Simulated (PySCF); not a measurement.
# What ωB97X-D and PBE0 cost for C2H11NOSi4

C2H11NOSi4 (SMILES CC(=O)N[SiH]1[SiH2][SiH2][SiH2]1) has 19 atoms, and is taken here as neutral and with spin multiplicity 1. An NMR calculation at the PBE0/pcSseg-1 level (219 basis functions) finished in 41 s in PySCF, on 1 thread of an Arm Neoverse V1. Every run below took under a minute.

Neighbour distances include: Si–Si 2.36 to 2.37 Å, Si–N 1.79 Å, C–O 1.23 Å, C–N 1.35 Å. NMR calculations, run with PySCF 2.14.0 (with in-house routines). Settings: pcSseg-1 (219 functions); density fitting. Each one ran with 1 thread of an Arm Neoverse V1.

| Method | Mean C shielding (ppm) | Mean H shielding (ppm) | HOMO–LUMO gap (eV) | Wall time | Notes |
| --- | --- | --- | --- | --- | --- |
| PBE0 | 82.9 | 27.58 | 6.19 | 41 s | also field gradients |
| ωB97X-D | 81.4 | 27.77 | 9.63 | 56 s |  |

No cost ratio is given, since the runs differ in settings.

Each time is the wall time of a single run on a shared host, where other jobs can slow it. Results belong to these settings; their convergence is not shown here.
